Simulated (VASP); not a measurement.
ScGa3As2 at 2 levels of theory: results, times and hardware

The system is a crystal of composition ScGa3As2. A run at the r²SCAN level (6 atoms, 12×12×4 k mesh) finished in 21 min in VASP, with 1 MPI rank on an AMD EPYC (Zen 5).

Cell: 6 atoms, space group P-3m1, edges of 3.915, 3.915 and 9.530 Å, angles of 90°, 90° and 120°, 21.09 Å³ per atom. Single points with forces and stress, run with VASP 6.6.1. Settings: a 12×12×4 k mesh; no spin polarisation.

Method  Basis                          Gap (eV)  Pressure (GPa)  Largest force (eV/Å)  Wall time  Hardware
PBE     PAW (As, Ga_d, Sc_sv), 520 eV  none      0.2             0.015                 17 min     1 MPI rank, Intel Xeon Platinum 8259CL (Cascade Lake)
r²SCAN  PAW (As, Ga_d, Sc_sv), 550 eV  none      −1.7            0.096                 21 min     1 MPI rank, AMD EPYC (Zen 5)

No cost ratio is given, since the runs differ in hardware and settings. The time of r²SCAN includes a first step with PBE, which took 5.2 min.

Each step of the r²SCAN run was launched with:
    mpirun -np 1 vasp_std > vasp.out

Each time is the wall time of a single run on a shared host, where other jobs can slow it. Results belong to these settings; their convergence is not shown here.
